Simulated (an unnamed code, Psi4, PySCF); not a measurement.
Timings for GeH2S: PBE, CCSD(T) and more

GeH2S has 4 atoms, and is taken here with a charge of +1 and with spin multiplicity 2. A run at the CCSD(T)/cc-pVTZ level (105 basis functions) needed 67 s in the unnamed code, on 2 threads of an Arm Neoverse V2. Every run below took under ten minutes.

Neighbour distances: Ge–S 2.23 Å, Ge–H 1.59 Å, S–H 1.34 Å. Single points, run with the unnamed code. Settings: unrestricted.

Method    Basis                    Energy (hartree)  Correlation energy (hartree)  Wall time  Hardware                    Notes
PBE       STO-3G (29 functions)    −2447.16748       –                             4.5 s      1 thread, Arm Neoverse V1
SVWN5     STO-3G (29 functions)    −2442.95025       –                             2.1 s      1 thread, Arm Neoverse V1
r²SCAN    STO-3G (29 functions)    −2447.78830       –                             9.3 s      1 thread, Arm Neoverse V1
HF        STO-3G (29 functions)    −2445.83890       –                             0.78 s     1 thread, Arm Neoverse V1
B3LYP     STO-3G (29 functions)    −2447.71722       –                             3.9 s      1 thread, Arm Neoverse V1
HSE06     STO-3G (29 functions)    −2447.37765       –                             4.2 s      1 thread, Arm Neoverse V1
PBE0      STO-3G (29 functions)    −2447.38735       –                             3.3 s      1 thread, Arm Neoverse V1
B2PLYP    STO-3G (29 functions)    −2447.25132       –                             4.5 s      1 thread, Arm Neoverse V1   14 frozen orbitals
MP2       STO-3G (29 functions)    −2445.90256       −0.06366                      0.93 s     1 thread, Arm Neoverse V1   14 frozen orbitals
RPA@PBE   STO-3G (29 functions)    −2445.97460       −0.21499                      7.8 s      1 thread, Arm Neoverse V1   14 frozen orbitals
CCSD(T)   STO-3G (29 functions)    −2445.93449       −0.09559                      1.2 s      1 thread, Arm Neoverse V1   14 frozen orbitals
CCSD(T)   cc-pVTZ (105 functions)  −2474.17731       −0.36855                      67 s       2 threads, Arm Neoverse V2  14 frozen orbitals
CCSDT     STO-3G (29 functions)    −2445.93642       −0.09752                      3.3 s      1 thread, Arm Neoverse V1   14 frozen orbitals
CCSDT(Q)  STO-3G (29 functions)    −2445.93641       −0.09750                      3.9 s      1 thread, Arm Neoverse V1   14 frozen orbitals
full CI   STO-3G (29 functions)    −2445.93615       –                             49 s       1 thread, Arm Neoverse V1   14 frozen orbitals

No ratio to PBE/STO-3G is drawn for the higher levels, because of different hardware or settings or searches for a lower state. CCSDT(Q)/STO-3G lies 1.92 millihartree below CCSD(T)/STO-3G.

The geometry is the same as above. Single points, run with PySCF 2.14.0. Settings: STO-3G (29 functions); unrestricted.

Method   Energy (hartree)  Correlation energy (hartree)  Notes
PBE      −2447.16748       –
r²SCAN   −2447.78832       –
PBE0     −2447.38735       –
B2PLYP   −2447.22216       –                             14 frozen orbitals
MP2      −2445.90256       −0.06366                      14 frozen orbitals
CISD     −2445.92543       −0.08653                      14 frozen orbitals
CCSD(T)  −2445.93449       −0.09559                      14 frozen orbitals
CCSDT    −2445.93642       −0.09752                      14 frozen orbitals

CCSDT lies 1.93 millihartree below CCSD(T).

The geometry is the same as above. Single points, computed with Psi4 1.11. Settings: cc-pVTZ (105 functions); unrestricted.

Method      Energy (hartree)  Correlation energy (hartree)  Notes
HF          −2473.80876       –                             also forces
ωB97X       −2476.13919       –                             also forces
DSD-PBEP86  −2474.95793       –                             14 frozen orbitals; density fitting for correlation
MP2         −2474.12898       −0.32022                      14 frozen orbitals
MP3         −2474.15237       −0.34361                      14 frozen orbitals

The CCSD(T)/cc-pVTZ run was launched with:
    dft run input.yaml --threads 2 --pin off --max-ram 5400MiB --backend cpu --events-out ev --progress --plain --runs-dir out

Each time is the wall time of a single run on a host shared with other jobs, which makes it rough. The times of the unnamed code are those of a development build of December 2026. Unless noted, its times include a search for a lower state from other starts. The results hold for the settings shown, and need not be converged.
